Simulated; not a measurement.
# C3H6Mg: results and run times by method

C3H6Mg has 10 atoms, and is taken here as neutral and with spin multiplicity 1. A run at the r²SCAN-D4/def2-SVP level (90 basis functions) took 1.4 s, on 2 threads of an Intel Xeon Platinum 8259CL (Cascade Lake). Every run below took under ten seconds.

Neighbour distances: Mg–C 2.11 to 2.53 Å, C–C 1.34 to 1.46 Å, Mg–H 1.64 Å, C–H 1.08 to 1.09 Å. Single points, run with an electronic-structure code. Hardware for each run: 2 threads of an Intel Xeon Platinum 8259CL (Cascade Lake).
- r²SCAN-D4 (def2-SVP, 90 functions; no search from other starts): 1.4 s; energy −317.68514 hartree
- HF (STO-3G, 30 functions): 0.16 s; energy −312.73555 hartree

No cost ratio is given, since the runs differ in settings.

The r²SCAN-D4/def2-SVP run was launched with `dft run input.yaml --threads 2 --pin off --max-ram 4350MiB --events-out events.jsonl --progress --plain --runs-dir runs`.

Each time is the wall time of a single run on a shared host, where other jobs can slow it. The program was a development build of December 2026, and later builds may differ in speed. Unless noted, its times include a search for a lower state from other starts. The results hold for the settings shown, and need not be converged.
